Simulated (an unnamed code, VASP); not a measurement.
The cost of calculations on Rb3OCl

The system is a crystal of composition Rb3OCl. A relaxation of cell and atoms at the r²SCAN+rVV10 level (10 atoms, 6×6×2 k mesh) finished in 3.4 min in the unnamed code, on 4 threads of an Arm Neoverse V1.

Starting cell: 10 atoms, space group Cmcm, edges of 7.338, 7.338 and 10.245 Å, angles of 90°, 90° and 147.4°, 29.70 Å³ per atom. Relaxation of cell and atoms, computed with the unnamed code. Settings: plane waves to 500 eV with PAW; a 6×6×2 k mesh; no spin polarisation. r²SCAN+rVV10 took 3.4 min on 4 threads of an Arm Neoverse V1. Result: relaxed volume 29.17 Å³/atom, gap 1.31 eV.

The cell is the same as at the start above. Single point with forces and stress, computed with VASP 6.6.1. Settings: plane waves to 600 eV with PAW (Cl, O, Rb_sv); a 6×6×2 k mesh; no spin polarisation; PBEsol. Result: gap 0.98 eV, pressure 0.1 GPa, largest force 0.019 eV/Å.

The r²SCAN+rVV10 run was launched with:
    dft run input.yaml --threads 4 --pin off --max-ram 4608MiB --backend cpu --events-out ev --progress --plain --runs-dir out

Times are wall-clock times, each measured once on a shared host, where other jobs can slow it. The unnamed code was a development build of December 2026, and later builds may differ in speed. Gaps are read on the k mesh, which can miss the band edges. Results belong to these settings; their convergence is not shown here.
